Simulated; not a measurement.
# TiB7 at 8 levels of theory: results, times and hardware

TiB7 has 8 atoms, and is taken here with a charge of −1 and with spin multiplicity 1. A run at the CCSD(T)/def2-SVPD level (174 basis functions) finished in 51 s, on 4 threads of an Intel Xeon at 2.6 GHz, building on an earlier run.

Neighbour distances: Ti–B 2.04 to 2.28 Å, B–B 1.57 to 1.95 Å. Single points, computed with an electronic-structure code. Settings: no search from other starts; started from an earlier run. Each run used 4 threads of an Intel Xeon at 2.6 GHz.

| Method | Basis | Energy (hartree) | Correlation energy (hartree) | HOMO–LUMO gap (eV) | Wall time | Notes |
| --- | --- | --- | --- | --- | --- | --- |
| PBE-D4 | def2-TZVPD (307 functions) | −1022.85833 | – | 1.11 | 5.0 s | also forces |
| r²SCAN-D4 | def2-TZVPD (307 functions) | −1023.18293 | – | 1.42 | 8.0 s |  |
| HSE06-D4 | def2-TZVPD (307 functions) | −1022.84990 | – | 1.61 | 6.5 s |  |
| PBE0-D4 | def2-TZVPD (307 functions) | −1022.87060 | – | 2.30 | 6.5 s |  |
| r²SCANh-D4 | def2-TZVPD (307 functions) | −1023.15610 | – | 1.86 | 9.0 s |  |
| MP2 | def2-TZVPD (307 functions) | −1022.11710 | −1.22731 | – | 40 s | 12 frozen orbitals |
| RPA@PBE | def2-TZVPD (307 functions) | −1022.57863 | −1.78557 | – | 10 s | 12 frozen orbitals |
| CCSD(T) | def2-SVPD (174 functions) | −1021.70174 | −1.09070 | – | 51 s | 12 frozen orbitals |

No ratio to PBE-D4/def2-TZVPD is drawn for the higher levels, since the runs differ in settings. The T1 diagnostic reaches 0.048, so coupled cluster is less dependable here than usual.

The CCSD(T)/def2-SVPD run was launched with `dft run in.yaml --threads 4 --pin off --events-out ev --progress --plain --max-ram 4787MiB`.

Times are wall-clock times, each measured once on a shared host, where other jobs can slow it. The times of the program are those of a development build of December 2026. The results hold for the settings shown, and need not be converged.
